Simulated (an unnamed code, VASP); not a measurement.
# What PBE cost for Si16C16H

The system is a supercell of composition Si16C16H.

Cell: 33 atoms, edges of 7.586 Å, angles of 109.5°, 10.18 Å³ per atom. Single points with forces, computed with the unnamed code. Settings: spin-polarised; total moment held.
- LDA (plane waves to 420 eV with PAW (an earlier set); 1×1×1 shifted mesh): 7.2 s on one NVIDIA H100 GPU and 2 threads of an AMD EPYC 7R13 (Zen 3); gap 0.72 eV, largest force 0.019 eV/Å, net moment 1.00 μB
- PBE (plane waves to 420 eV with PAW (an earlier set); 2×2×2 shifted mesh): 9.4 s on one NVIDIA H100 GPU and 2 threads of an AMD EPYC 7R13 (Zen 3); gap 0.49 eV, largest force 0.046 eV/Å, net moment 1.00 μB
- r²SCAN (plane waves to 500 eV with PAW (an earlier set); 1×1×1 shifted mesh): 7.3 s on 8 threads of an Arm Neoverse V1; gap 1.44 eV, largest force 0.012 eV/Å, net moment 1.00 μB
- r²SCAN (plane waves to 500 eV with PAW (an earlier set); 1×1×1 shifted mesh): 11 s on one NVIDIA H100 GPU and 2 threads of an AMD EPYC 7R13 (Zen 3); gap 1.44 eV, largest force 0.012 eV/Å, net moment 1.00 μB

No ratio to PBE is drawn for r²SCAN (CPU) or r²SCAN (GPU), since the runs differ in hardware or settings.

Another structure of this composition: 33 atoms, edges of 6.188, 6.188 and 10.129 Å, angles of 90°, 90° and 120°, 10.18 Å³ per atom. Single points with forces, stress, populations and fields on a grid, run with VASP 6.6.1. Settings: plane waves to 520 eV with PAW (C, H, Si); a 1×1×1 k mesh; spin-polarised; total moment held.
- PBE: pressure 6.1 GPa, largest force 0.021 eV/Å, net moment 1.00 μB
- PBE0 (PRECFOCK = Fast): pressure 0.8 GPa, largest force 0.632 eV/Å, net moment 1.00 μB

Each step of the PBE0 run was launched with `mpirun -np 1 vasp_gam > vasp.out`.

Each time is the wall time of a single run on a host shared with other jobs, which makes it rough. Other jobs may have used the GPU too. The unnamed code was a development build of December 2026, and later builds may differ in speed. With spin, its times can include a search for a lower state. Gaps lie between the cell's highest filled and lowest empty level on the k mesh. The 1×1×1 mesh is coarse, and a denser one would cost more. The results hold for the settings shown, and need not be converged.
